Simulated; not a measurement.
# The cost of calculations on C2H8BClO

C2H8BClO (SMILES CC[BH-]([OH2+])Cl) has 13 atoms, and is taken here as neutral and with spin multiplicity 1. A run at the CCSD(T)/def2-SVP level (114 basis functions) finished in 14 s, on 2 threads of an Arm Neoverse V1. Every run below took under a minute.

Neighbour distances include: B–Cl 1.86 Å, B–O 1.68 Å, C–C 1.53 Å, B–C 1.59 Å. Single points, run with an electronic-structure code. Hardware for each run: 2 threads of an Arm Neoverse V1.

| Method | Basis | Energy (hartree) | Correlation energy (hartree) | Wall time | Notes |
| --- | --- | --- | --- | --- | --- |
| MP2 | def2-TZVPP (278 functions) | −640.48810 | −0.91975 | 7.5 s | 9 frozen orbitals |
| CCSD(T) | def2-SVP (114 functions) | −640.00724 | −0.80063 | 14 s | 9 frozen orbitals |

No ratio is drawn from the two times, since the runs differ in settings.

Another geometry was used too. Neighbour distances include: B–Cl 1.87 Å, B–O 1.63 Å, C–C 1.53 Å, B–C 1.61 Å. Single point, run with an electronic-structure code. Settings: def2-SVP (114 functions); no search from other starts. r²SCAN-D4 took 2.4 s on 2 threads of an Arm Neoverse V1. Result: energy −640.93401 hartree, HOMO–LUMO gap 6.33 eV.

The CCSD(T)/def2-SVP run was launched with `dft run input.yaml --threads 2 --pin off --max-ram 5220MiB --events-out events.jsonl --progress --plain --runs-dir runs`.

Times are wall-clock times, each measured once on a host shared with other jobs, which makes it rough. The program was a development build of December 2026, and later builds may differ in speed. Unless noted, its times include a search for a lower state from other starts. Results belong to these settings; their convergence is not shown here.
